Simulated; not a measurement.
# Timings for C3H8ClFSi: r²SCAN, CCSD(T) and more

C3H8ClFSi (SMILES CC[Si](C)(F)Cl) has 14 atoms, and is taken here as neutral and with spin multiplicity 1. A run at the CCSD(T)/def2-SVP level (132 basis functions) finished in 16 s, on 4 threads of an Arm Neoverse V1. Every run below took under a minute.

Neighbour distances include: Si–Cl 2.08 Å, Si–F 1.63 Å, Si–C 1.86 to 1.87 Å, C–C 1.53 Å. Single points, computed with an electronic-structure code. Hardware for each run: 4 threads of an Arm Neoverse V1.

| Method | Basis | Energy (hartree) | Correlation energy (hartree) | Wall time | Notes |
| --- | --- | --- | --- | --- | --- |
| MP2 | def2-TZVPP (320 functions) | −967.49155 | −1.08861 | 6.9 s | 14 frozen orbitals |
| CCSD(T) | def2-SVP (132 functions) | −966.81095 | −0.93252 | 16 s | 14 frozen orbitals |

No cost ratio is given, since the runs differ in settings.

Another geometry was used too. Neighbour distances include: Si–Cl 2.01 Å, Si–F 1.62 Å, Si–C 1.89 to 1.90 Å, C–C 1.53 Å. Single point, computed with an electronic-structure code. Settings: def2-SVP (132 functions); no search from other starts. r²SCAN-D4 took 1.8 s on 4 threads of an Arm Neoverse V1. Result: energy −968.24080 hartree.

The CCSD(T)/def2-SVP run was launched with `dft run input.yaml --threads 4 --pin off --max-ram 7830MiB --events-out events.jsonl --progress --plain --runs-dir runs`.

Each time is the wall time of a single run on a shared host, where other jobs can slow it. The program was a development build of December 2026, and later builds may differ in speed. Unless noted, its times include a search for a lower state from other starts. Results belong to these settings; their convergence is not shown here.
